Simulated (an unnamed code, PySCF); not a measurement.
# What LDA and CCSD(T) cost for C3H9AlO

C3H9AlO (SMILES C[CH](C)[AlH][OH]) has 14 atoms, and is taken here as neutral and with spin multiplicity 1. A run at the CCSD(T)/def2-TZVPP level (292 basis functions) took 3.2 min in the unnamed code, on 4 threads of an AMD EPYC 7B13 (Zen 3).

Neighbour distances include: Al–O 1.70 Å, Al–C 1.96 Å, C–C 1.53 Å, Al–H 1.59 Å. Single points, computed with the unnamed code. Each run used 4 threads of an AMD EPYC 7B13 (Zen 3).

| Method | Basis | Energy (hartree) | Correlation energy (hartree) | HOMO–LUMO gap (eV) | Dipole (D) | Wall time | Notes |
| --- | --- | --- | --- | --- | --- | --- | --- |
| LDA | def2-TZVPP (292 functions) | −434.78385 | – | 4.46 | – | 1.4 s |  |
| revPBE-D4 | def2-TZVPP (292 functions) | −437.43690 | – | 4.71 | – | 2.1 s |  |
| B97M-V | def2-TZVPP (292 functions) | −437.45225 | – | 5.09 | – | 8.0 s |  |
| r²SCAN-D4 | def2-TZVPP (292 functions) | −437.38840 | – | 5.20 | 0.58 | 4.2 s | also forces |
| HSE06-D4 | def2-TZVPP (292 functions) | −437.17054 | – | 5.85 | – | 3.3 s |  |
| PBE0-D4 | def2-TZVPP (292 functions) | −437.18850 | – | 6.62 | – | 3.0 s |  |
| r²SCAN0-D4 | def2-TZVPP (292 functions) | −437.36456 | – | 6.97 | – | 4.4 s |  |
| B2PLYP | def2-TZVPP (292 functions) | −437.24619 | – | – | – | 6.0 s | 9 frozen orbitals |
| MP2 | def2-QZVPP (568 functions) | −436.69500 | −0.91552 | – | – | 26 s | 9 frozen orbitals |
| RPA@PBE | def2-TZVPP (292 functions) | −437.13997 | −1.43016 | – | – | 7.0 s | 9 frozen orbitals |
| CCSD(T) | def2-TZVPP (292 functions) | −436.69955 | −0.93681 | – | – | 3.2 min | 9 frozen orbitals |

On like hardware and at like settings, B2PLYP/def2-TZVPP took about 4.3 times as long as LDA/def2-TZVPP, RPA@PBE/def2-TZVPP about 5.0 times and CCSD(T)/def2-TZVPP about 140 times. No ratio to LDA/def2-TZVPP is drawn for r²SCAN-D4/def2-TZVPP or MP2/def2-QZVPP, since the runs differ in settings.

Neighbour distances include: Al–O 1.70 Å, Al–C 1.96 Å, C–C 1.53 Å, Al–H 1.59 Å. Single points, computed with PySCF 2.14.0. Each run used 1 thread of an Intel Xeon at 2.5 GHz (Skylake/Cascade Lake).

| Method | Basis | Energy (hartree) | Correlation energy (hartree) | HOMO–LUMO gap (eV) | Dipole (D) | Notes |
| --- | --- | --- | --- | --- | --- | --- |
| r²SCAN | 6-31G (67 functions) | −437.19803 | – | 5.17 | 1.03 | also forces |
| HF | def2-SVP (119 functions) | −435.45144 | – | 12.56 | 0.93 | also forces |
| PBE0 | def2-SVP (119 functions) | −436.86877 | – | 6.75 | 0.72 | also forces |
| B2PLYP | def2-SVP (119 functions) | −436.87779 | – | – | – | 9 frozen orbitals |
| MP2 | 6-311G** (152 functions) | −436.45894 | −0.73299 | – | – | 9 frozen orbitals; also forces |

No ratio to r²SCAN/6-31G is drawn for PBE0/def2-SVP, B2PLYP/def2-SVP or MP2/6-311G**, since the runs differ in settings.

The CCSD(T)/def2-TZVPP run was launched with `dft run in.yaml --threads 4 --pin off --events-out ev --progress --plain --max-ram 10444MiB`.

Each time is the wall time of a single run on a host shared with other jobs, which makes it rough. The unnamed code was a development build of December 2026, and later builds may differ in speed. Unless noted, its times include a search for a lower state from other starts. Results belong to these settings; their convergence is not shown here.
